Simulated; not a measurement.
# What PBEsol and HSE06 cost for Ga33N31

The system is a supercell of composition Ga33N31 with a charge of +2 per cell. A run at the HSE06 level (64 atoms, 1×1×1 shifted k mesh) took 22 s, on one NVIDIA GB300 GPU and 8 threads of an Arm Neoverse V2. Every run below took under a minute.

Cell: 64 atoms, edges of 8.996 Å, angles of 90°, 11.38 Å³ per atom. Single point with forces, populations and analysis of states, run with an electronic-structure code. Settings: plane waves to 420 eV with PAW; a 1×1×1 shifted k mesh; no spin polarisation; symmetry off. HSE06 took 22 s on one NVIDIA GB300 GPU and 8 threads of an Arm Neoverse V2. Result: gap 1.19 eV, largest force 0.332 eV/Å.

Starting cell: 64 atoms, edges of 8.996 Å, angles of 90°, 11.38 Å³ per atom. Its atoms' positions may differ from those above. Relaxation of the atoms, computed with an electronic-structure code. Further output: populations. Settings: plane waves to 420 eV with PAW; a 1×1×1 shifted k mesh; no spin polarisation; symmetry off. PBEsol took 8.6 s on one NVIDIA GB300 GPU and 8 threads of an Arm Neoverse V2. Result: gap 0.49 eV.

The HSE06 run was launched with `dft run in.yaml --threads 8 --pin off --max-ram 118750MiB --runs-dir r --events-out ev --progress --plain --backend cuda --devices 0,`.

Each time is the wall time of a single run on a shared host, where other jobs can slow it. Other jobs may have used the GPU too. The program was a development build of December 2026, and later builds may differ in speed. Gaps lie between the cell's highest filled and lowest empty level on the k mesh. The 1×1×1 mesh is coarse, and a denser one would cost more. Results belong to these settings; their convergence is not shown here.
